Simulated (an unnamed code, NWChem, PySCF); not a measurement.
# The cost of calculations on GePH3F

GePH3F (SMILES [F][GeH-][PH2]) has 6 atoms, and is taken here with a charge of −1 and with spin multiplicity 1. A run at the MP2/cc-pVQZ level (272 basis functions) finished in the unnamed code, on 28 threads of an Arm Neoverse N1.

Neighbour distances: Ge–P 2.45 Å, Ge–F 1.95 Å, Ge–H 1.73 Å, P–H 1.37 to 1.38 Å. Single points with forces, run with NWChem 7.3.0. Hardware for each run: 1 thread of an Intel Xeon 6975P-C (Granite Rapids).

| Method | Basis | Energy (hartree) | HOMO–LUMO gap (eV) | Wall time |
| --- | --- | --- | --- | --- |
| TPSS | STO-3G (35 functions) | −2490.57723 | 2.98 | 11 s |
| HF | aug-cc-pVDZ (113 functions) | −2517.32162 | 7.26 | 3.7 min |
| B3LYP | pcseg-1 (74 functions) | −2519.88047 | – | 26 s |
| PBE0 | def2-SVP (79 functions) | −2519.12285 | – | 21 s |

No ratio to TPSS/STO-3G is drawn for B3LYP/pcseg-1 or PBE0/def2-SVP, since the runs differ in settings. The highest filled level lies above zero in at least one run, where the extra charge is then held only by the finite basis.

The geometry is the same as above. Single points, run with PySCF 2.14.0. Settings: core potential. Each one ran with 1 thread of an Intel Xeon at 2.5 GHz (Skylake/Cascade Lake).

| Method | Basis | Energy (hartree) | Correlation energy (hartree) | HOMO–LUMO gap (eV) | Notes |
| --- | --- | --- | --- | --- | --- |
| r²SCANh-D3(BJ) | BFD-VDZ (54 functions) | −36.54406 | – | 4.99 |  |
| CCSD(T) | cc-pVDZ-PP (70 functions) | −735.82160 | −0.48071 | – | 10 frozen orbitals |

The geometry is the same as above. Single point with forces, computed with the unnamed code. Settings: cc-pVQZ (272 functions), MP2 (15 frozen orbitals), on 28 threads of an Arm Neoverse N1. Result: energy −2518.16595 hartree, correlation energy −0.72295 hartree.

The MP2/cc-pVQZ run was launched with `dft run input.yaml --threads 28 --pin off --max-ram 55680MiB --events-out events.jsonl --progress --plain --runs-dir runs`.

Times are wall-clock times, each measured once, in some cases on a host shared with other jobs. The unnamed code was a development build of December 2026. Results belong to these settings; their convergence is not shown here.
